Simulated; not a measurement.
# What LDA and CCSD(T) cost for CH4BClSe

CH4BClSe (SMILES CB(Cl)[SeH]) has 8 atoms, and is taken here as neutral and with spin multiplicity 1. A run at the CCSD(T)/def2-TZVPP level (208 basis functions) took 83 s, on 4 threads of an Arm Neoverse V1. Every run below took under five minutes.

Neighbour distances include: B–Se 1.93 Å, B–Cl 1.76 Å, B–C 1.56 Å, Se–H 1.47 Å. Single points, computed with an electronic-structure code. Hardware for each run: 4 threads of an Arm Neoverse V1.

| Method | Basis | Energy (hartree) | Correlation energy (hartree) | HOMO–LUMO gap (eV) | Dipole (D) | Wall time | Notes |
| --- | --- | --- | --- | --- | --- | --- | --- |
| LDA | def2-TZVPP (208 functions) | −2921.65362 | – | 4.49 | – | 1.0 s |  |
| BLYP-D4 | def2-TZVPP (208 functions) | −2927.23714 | – | 4.57 | – | 1.6 s |  |
| B97M-V | def2-TZVPP (208 functions) | −2926.68981 | – | 5.25 | – | 7.5 s |  |
| r²SCAN-D4 | def2-TZVPP (208 functions) | −2927.15008 | – | 5.12 | 1.84 | 4.4 s | also forces |
| HSE06-D4 | def2-TZVPP (208 functions) | −2926.70705 | – | 5.80 | – | 2.8 s |  |
| PBE0-D4 | def2-TZVPP (208 functions) | −2926.71653 | – | 6.58 | – | 2.5 s |  |
| r²SCANh-D4 | def2-TZVPP (208 functions) | −2927.14398 | – | 5.85 | – | 4.5 s |  |
| PBE-QIDH | def2-TZVPP (208 functions) | −2926.30197 | – | – | – | 4.3 s | 16 frozen orbitals |
| MP2 | def2-QZVPP (393 functions) | −2925.48261 | −1.08204 | – | – | 16 s | 16 frozen orbitals |
| RPA@PBE | def2-TZVPP (208 functions) | −2925.49303 | −1.20495 | – | – | 3.6 s | 16 frozen orbitals |
| CCSD(T) | def2-TZVPP (208 functions) | −2925.15111 | −0.81322 | – | – | 83 s | 16 frozen orbitals |

With matching settings and hardware, PBE-QIDH/def2-TZVPP took about 4.3 times as long as LDA/def2-TZVPP, RPA@PBE/def2-TZVPP about 3.6 times and CCSD(T)/def2-TZVPP about 83 times. No ratio to LDA/def2-TZVPP is drawn for r²SCAN-D4/def2-TZVPP or MP2/def2-QZVPP, since the runs differ in settings.

The CCSD(T)/def2-TZVPP run was launched with `dft run in.yaml --threads 4 --pin off --events-out ev --progress --plain --max-ram 10444MiB`.

Each time is the wall time of a single run on a host shared with other jobs, which makes it rough. The program was a development build of December 2026, and later builds may differ in speed. Unless noted, its times include a search for a lower state from other starts. The results hold for the settings shown, and need not be converged.
